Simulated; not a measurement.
What PBE and HSE06 cost for Y2Hf2O7

The system is a crystal of composition Y2Hf2O7. A run at the HSE06 level (11 atoms, 4×4×4 k mesh) needed 92 s, on one NVIDIA H100 GPU and 2 threads of an AMD EPYC 7R13 (Zen 3).

Cell: 11 atoms, space group C2/m, edges of 5.855, 5.855 and 5.536 Å, angles of 95.8°, 95.8° and 108°, 16.16 Å³ per atom. Single points with forces, stress and bands on a path, computed with an electronic-structure code. Settings: no spin polarisation. Each run used one NVIDIA H100 GPU and 2 threads of an AMD EPYC 7R13 (Zen 3).

Method  Basis        k mesh  Gap (eV)  Pressure (GPa)  Largest force (eV/Å)  Wall time
PBE     PAW, 420 eV  6×6×6   4.45      2.8             0.223                 17 s
r²SCAN  PAW, 500 eV  6×6×6   4.90      0.0             0.001                 12 s
HSE06   PAW, 420 eV  4×4×4   5.92      −0.2            0.072                 92 s
PBE0    PAW, 420 eV  4×4×4   6.65      −0.2            0.068                 78 s

No ratio to PBE is drawn for r²SCAN, HSE06 or PBE0, since the runs differ in settings.

Starting cell: 11 atoms, space group C2/m, edges of 5.908, 5.908 and 5.582 Å, angles of 96°, 96° and 108.6°, 16.52 Å³ per atom. Relaxations of cell and atoms, computed with an electronic-structure code. Settings: a 4×4×4 k mesh; no spin polarisation. Each run used one NVIDIA H100 GPU and 2 threads of an AMD EPYC 7R13 (Zen 3).

Method  Basis        Relaxed volume (Å³/atom)  Gap (eV)  Wall time
PBEsol  PAW, 420 eV  15.96                     4.33      14 s
r²SCAN  PAW, 500 eV  16.16                     4.90      29 s

No ratio is drawn from the two times, since the runs differ in settings.

Times are wall-clock times, each measured once on a host shared with other jobs, which makes it rough. Other jobs may have used the GPU too. The times of the program are those of a development build of December 2026. Gaps are read on the k mesh, which can miss the band edges. The results hold for the settings shown, and need not be converged.
